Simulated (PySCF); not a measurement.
# The cost of calculations on C7H20BP

C7H20BP (SMILES [BH3-][P+](C)(CC)C(C)(C)C) has 29 atoms, and is taken here as neutral and with spin multiplicity 1. An NMR calculation at the PBE0/pcSseg-1 level (260 basis functions) took 46 s in PySCF, on 1 thread of an AMD EPYC 9R45 (Zen 5). Every run below took under a minute.

Neighbour distances include: C–P 1.82 to 1.87 Å, B–P 1.91 Å, C–C 1.52 to 1.53 Å, C–H 1.10 Å. NMR calculations, run with PySCF 2.14.0 (with in-house routines). Settings: pcSseg-1 (260 functions); density fitting. Hardware for each run: 1 thread of an AMD EPYC 9R45 (Zen 5).

| Method | Mean C shielding (ppm) | Mean H shielding (ppm) | HOMO–LUMO gap (eV) | Wall time | Notes |
| --- | --- | --- | --- | --- | --- |
| B97-2 | 163.9 | 30.36 | 8.35 | 41 s |  |
| PBE0 | 165.1 | 30.24 | 8.98 | 46 s | continuum solvent, chloroform; also field gradients |

No cost ratio is given, since the runs differ in settings.

Times are wall-clock times, each measured once on a host shared with other jobs, which makes it rough. Results belong to these settings; their convergence is not shown here.
